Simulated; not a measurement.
# GaH3 at 15 levels of theory: results, times and hardware

GaH3 has 4 atoms, and is taken here as neutral and with spin multiplicity 1. A run at the CCSD(T)/def2-QZVPP level (179 basis functions) finished in 13 s, on 1 thread of an Arm Neoverse V2. Every run below took under a minute.

Neighbour distances: Ga–H 1.53 Å. No bond of normal length joins GaH2 and H, which come within 2.07 Å. Single points, run with an electronic-structure code. Each run used 1 thread of an Arm Neoverse V2.

| Method | Basis | Energy (hartree) | Correlation energy (hartree) | HOMO–LUMO gap (eV) | Dipole (D) | Wall time | Notes |
| --- | --- | --- | --- | --- | --- | --- | --- |
| LDA | aug-cc-pVDZ (63 functions) | −1923.45874 | – | – | – | 0.54 s |  |
| PBE | aug-cc-pVDZ (63 functions) | −1926.22834 | – | 2.49 | – | 0.96 s |  |
| B97M-V | aug-cc-pVDZ (63 functions) | −1926.16340 | – | – | – | 4.8 s |  |
| r²SCAN | aug-cc-pVDZ (63 functions) | −1926.51091 | – | – | 2.94 | 2.2 s | also forces |
| HF | def2-mTZVP (45 functions) | −1924.89451 | – | 9.52 | 3.79 | 0.33 s | also forces |
| B3LYP | aug-cc-pVDZ (63 functions) | −1926.58670 | – | – | – | 1.4 s |  |
| PBE0 | aug-cc-pVDZ (63 functions) | −1926.27016 | – | 4.32 | 3.03 | 1.4 s | also forces |
| ωB97M-V | aug-cc-pVDZ (63 functions) | −1926.40772 | – | 7.93 | 3.19 | 6.5 s | also forces |
| B2PLYP | aug-cc-pVDZ (63 functions) | −1926.10311 | – | – | – | 1.9 s | 14 frozen orbitals |
| MP2 | aug-cc-pVDZ (63 functions) | −1924.94949 | −0.08278 | – | – | 0.51 s | 14 frozen orbitals; no search from other starts |
| RPA@PBE | aug-cc-pVDZ (63 functions) | −1925.03875 | −0.19809 | – | – | 1.6 s | 14 frozen orbitals |
| CCSD(T) | aug-cc-pVDZ (63 functions) | −1924.97827 | −0.11156 | – | – | 2.0 s | 14 frozen orbitals; also forces |
| CCSD(T) | def2-QZVPP (179 functions) | −1925.06865 | −0.12632 | – | – | 13 s | 14 frozen orbitals |
| BCCD(T) | aug-cc-pVDZ (63 functions) | −1924.97828 | −0.11157 | – | – | 0.99 s | 14 frozen orbitals |
| CCSDT | aug-cc-pVDZ (63 functions) | −1924.97887 | −0.11215 | – | – | 6.0 s | 14 frozen orbitals |
| CCSDT(Q) | aug-cc-pVDZ (63 functions) | −1924.97892 | −0.11221 | – | – | 5.5 s | 14 frozen orbitals |

With matching settings and hardware, B2PLYP/aug-cc-pVDZ took about 0.39 times as long as B97M-V/aug-cc-pVDZ, RPA@PBE/aug-cc-pVDZ about 0.34 times and CCSDT(Q)/aug-cc-pVDZ about 1.2 times. A ratio under one can come from fewer iterations or a quieter host. No ratio to B97M-V/aug-cc-pVDZ is drawn for some of the others, because of different settings or a very short run. CCSDT(Q)/aug-cc-pVDZ lies 0.65 millihartree below CCSD(T)/aug-cc-pVDZ.

The CCSD(T)/def2-QZVPP run was launched with `dft run in.yaml --threads 1 --pin off --events-out ev --progress --plain --max-ram 2393MiB`.

Times are wall-clock times, each measured once on a host shared with other jobs, which makes it rough. The program was a development build of December 2026, and later builds may differ in speed. Unless noted, its times include a search for a lower state from other starts. The results hold for the settings shown, and need not be converged.
